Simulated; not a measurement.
# What PBE and MP2 cost for CH30Ge19

CH30Ge19 has 50 atoms, and is taken here as neutral and with spin multiplicity 1. A run at the MP2/def2-SVP level (772 basis functions) took 18 s, on one NVIDIA H100 GPU and 11 threads of an AMD EPYC 7R13 (Zen 3), building on an earlier run. Every run below took under a minute.

Neighbour distances: Ge–Ge 2.43 to 2.44 Å, Ge–C 1.97 Å, Ge–H 1.54 to 1.55 Å, C–H 1.10 Å. Single points, run with an electronic-structure code. Settings: no search from other starts. Each run used one NVIDIA H100 GPU and 11 threads of an AMD EPYC 7R13 (Zen 3).
- PBE-D4 (def2-TZVP, 1123 functions; density fitting; started from an earlier run; also forces): 9.5 s; energy −39513.68766 hartree, HOMO–LUMO gap 4.09 eV, dipole 0.37 D
- r²SCAN-D4 (def2-TZVP, 1123 functions; density fitting; started from an earlier run): 8.5 s; energy −39519.52934 hartree, HOMO–LUMO gap 4.46 eV
- HF (6-31G, 582 functions; density fitting): 9.0 s; energy −39481.04850 hartree, HOMO–LUMO gap 10.50 eV
- B3LYP-D4 (6-31G, 582 functions; density fitting): 11 s; energy −39513.92722 hartree, HOMO–LUMO gap 5.45 eV
- PBE0-D4 (def2-TZVP, 1123 functions; density fitting; started from an earlier run; also forces): 20 s; energy −39514.75679 hartree, HOMO–LUMO gap 5.68 eV, dipole 0.33 D
- MP2 (def2-SVP, 772 functions; 172 frozen orbitals; started from an earlier run): 18 s; energy −39487.18048 hartree, correlation energy −4.57247 hartree

No ratio to PBE-D4/def2-TZVP is drawn for the higher levels, because of different settings or a start from an earlier run.

The MP2/def2-SVP run was launched with `dft run in.yaml --threads 11 --pin off --events-out ev --progress --plain --max-ram 174080MiB --backend cuda --devices 0, --max-vram 75GiB`.

Each time is the wall time of a single run on a host shared with other jobs, which makes it rough. The program was a development build of December 2026, and later builds may differ in speed. The results hold for the settings shown, and need not be converged.
